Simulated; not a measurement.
# What PBE and CCSD(T) cost for GeH3Se

GeH3Se has 5 atoms, and is taken here with a charge of +1 and with spin multiplicity 1. A run at the CCSD(T)/def2-TZVPP level (138 basis functions) took 23 s, on 2 threads of an Arm Neoverse V1.

Neighbour distances: Ge–Se 2.60 Å, Se–H 1.47 Å, Ge–H 1.59 Å. Single points, run with an electronic-structure code. Settings: def2-TZVPP (138 functions). Hardware for each run: 2 threads of an Arm Neoverse V1.

| Method | Energy (hartree) | Correlation energy (hartree) | HOMO–LUMO gap (eV) | Wall time | Notes |
| --- | --- | --- | --- | --- | --- |
| PBE-D4 | −4479.38386 | – | – | 1.4 s |  |
| r²SCAN-D4 | −4480.03081 | – | – | 3.2 s |  |
| B3LYP-D4 | −4480.15183 | – | – | 1.9 s |  |
| PBE0-D4 | −4479.51117 | – | 4.45 | 1.9 s |  |
| ωB97M-V | −4479.79789 | – | – | 7.0 s |  |
| CCSD(T) | −4477.21962 | −0.53929 | – | 23 s | 18 frozen orbitals |

At the same numerical settings on the same kind of machine, r²SCAN-D4 took about 2.3 times as long as PBE-D4, ωB97M-V about 5.2 times and CCSD(T) about 17 times.

The CCSD(T) run was launched with `dft run in.yaml --threads 2 --pin off --events-out ev --progress --plain --max-ram 4352MiB`.

Each time is the wall time of a single run on a shared host, where other jobs can slow it. The program was a development build of December 2026, and later builds may differ in speed. Unless noted, its times include a search for a lower state from other starts. The results hold for the settings shown, and need not be converged.
